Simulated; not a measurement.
# VSi23O48: results and run times by method

The system is a supercell of composition VSi23O48 with a charge of −1 per cell. A run at the HSE06 level (72 atoms, 1×1×1 shifted k mesh) needed 6.6 min, on 7 threads of an Arm Neoverse V2. Every run below took under ten minutes.

Starting cell: 72 atoms, edges of 8.389, 8.389 and 8.036 Å, angles of 90°, 7.85 Å³ per atom. Relaxation of the atoms, computed with an electronic-structure code. Further output: populations. Settings: plane waves to 420 eV with PAW; a 1×1×1 shifted k mesh; spin-polarised; symmetry off. PBEsol took 5.5 s on one NVIDIA GB200 GPU and 8 threads of an Arm Neoverse V2. Result: gap 0.34 eV, net moment 2.00 μB.

Cell: 72 atoms, edges of 8.389, 8.389 and 8.036 Å, angles of 90°, 7.85 Å³ per atom. Its atoms' positions may differ from those above. Single point with forces, populations and analysis of states, computed with an electronic-structure code. Settings: plane waves to 420 eV with PAW; a 1×1×1 shifted k mesh; no spin polarisation; symmetry off. HSE06 took 6.6 min on 7 threads of an Arm Neoverse V2. Result: gap 3.03 eV, largest force 0.498 eV/Å.

The HSE06 run was launched with `dft run in.yaml --threads 7 --pin off --max-ram 13300MiB --runs-dir r --events-out ev --progress --plain`.

Each time is the wall time of a single run on a host shared with other jobs, which makes it rough. Other jobs may have used the GPU too. The times of the program are those of a development build of December 2026. With spin, its times can include a search for a lower state. Gaps lie between the cell's highest filled and lowest empty level on the k mesh. The 1×1×1 mesh is coarse, and a denser one would cost more. The results hold for the settings shown, and need not be converged.
